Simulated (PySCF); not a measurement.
# C5H10O3: results and run times by method

C5H10O3 (SMILES COCC1OCCO1) has 18 atoms, and is taken here as neutral and with spin multiplicity 1. An NMR calculation at the PBE0/pcSseg-1 level (186 basis functions) finished in 36 s in PySCF, on 1 thread of an Arm Neoverse V1. Every run below took under a minute.

Neighbour distances: C–O 1.40 to 1.41 Å, C–C 1.53 to 1.54 Å, C–H 1.09 to 1.10 Å. NMR calculations with field gradients, computed with PySCF 2.14.0 (with in-house routines). Settings: density fitting. Each run used 1 thread of an Arm Neoverse V1.

| Method | Basis | Mean C shielding (ppm) | Mean H shielding (ppm) | HOMO–LUMO gap (eV) | Wall time | Notes |
| --- | --- | --- | --- | --- | --- | --- |
| KT2 | 6-31++G** (204 functions) | 121.9 | 27.70 | 5.22 | 37 s |  |
| PBE0 | pcSseg-1 (186 functions) | 108.6 | 27.81 | 8.37 | 36 s | also fields on a grid |

No ratio is drawn from the two times, since the runs differ in settings.

Times are wall-clock times, each measured once on a shared host, where other jobs can slow it. The results hold for the settings shown, and need not be converged.
